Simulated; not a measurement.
# C7H7O: results and run times by method

C7H7O (SMILES Cc1ccc([O])cc1) has 15 atoms, and is taken here as neutral and with spin multiplicity 2. A run at the B2PLYP/def2-TZVPPD level needed 82 s, on 8 threads of an Intel Xeon at 2.5 GHz (Skylake/Cascade Lake). Every run below took under five minutes.

Neighbour distances: C–O 1.25 Å, C–C 1.37 to 1.49 Å, C–H 1.08 to 1.10 Å. Single points, run with an electronic-structure code. Settings: def2-TZVPPD; unrestricted. Each one ran with 8 threads of an Intel Xeon at 2.5 GHz (Skylake/Cascade Lake).

| Method | Energy (hartree) | Wall time | Notes |
| --- | --- | --- | --- |
| LDA | −343.23739 | 35 s |  |
| PBE-D4 | −345.85977 | 38 s |  |
| r²SCAN-D4 | −346.08855 | 62 s |  |
| B3LYP-D4 | −346.30910 | 60 s |  |
| PBE0-D4 | −345.88261 | 57 s |  |
| ωB97M-V | −346.14008 | 2.0 min |  |
| B2PLYP | −345.98359 | 82 s | 8 frozen orbitals |

No ratio to PBE-D4 is drawn for the higher levels, because of searches for a lower state.

The B2PLYP run was launched with `dft run input.yaml --threads 8 --pin off --max-ram 22528MiB --backend cpu --events-out ev --progress --plain --runs-dir out`.

Times are wall-clock times, each measured once on a shared host, where other jobs can slow it. The program was a development build of December 2026, and later builds may differ in speed. Unless noted, its times include a search for a lower state from other starts. The results hold for the settings shown, and need not be converged.
